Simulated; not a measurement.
# What PBE0 and CCSD(T) cost for CH4OS2W

CH4OS2W (SMILES [CH3][W]([OH])(=[S])=[S]) has 9 atoms, and is taken here as neutral and with spin multiplicity 3, which need not be its ground state. A run at the CCSD(T)/def2-SVP level (116 basis functions) needed 2.4 min, on 2 threads of an Arm Neoverse V1. Every run below took under five minutes.

Neighbour distances include: W–S 2.21 Å, W–O 1.88 Å, W–C 2.09 Å, O–H 0.97 Å. Single points, run with an electronic-structure code. Settings: unrestricted; core potential. Each run used 2 threads of an Arm Neoverse V1.

| Method | Basis | Energy (hartree) | Correlation energy (hartree) | Wall time | Notes |
| --- | --- | --- | --- | --- | --- |
| MP2 | def2-TZVPP (258 functions) | −977.88079 | −1.22590 | 96 s | 12 frozen orbitals |
| CCSD(T) | def2-SVP (116 functions) | −977.18564 | −0.97450 | 2.4 min | 12 frozen orbitals |

No cost ratio is given, since the runs differ in settings.

Another geometry was used too. Neighbour distances include: W–S 2.13 Å, W–O 1.87 Å, W–C 2.09 Å, O–H 0.96 Å. Single point, computed with an electronic-structure code. Settings: def2-TZVPD (248 functions); unrestricted; core potential. PBE0 took 1.7 min on 2 threads of an Arm Neoverse V1. Result: energy −978.93751 hartree.

The CCSD(T)/def2-SVP run was launched with `dft run input.yaml --threads 2 --pin off --max-ram 5220MiB --events-out events.jsonl --progress --plain --runs-dir runs`.

Times are wall-clock times, each measured once on a host shared with other jobs, which makes it rough. The program was a development build of December 2026, and later builds may differ in speed. Unless noted, its times include a search for a lower state from other starts. The results hold for the settings shown, and need not be converged.
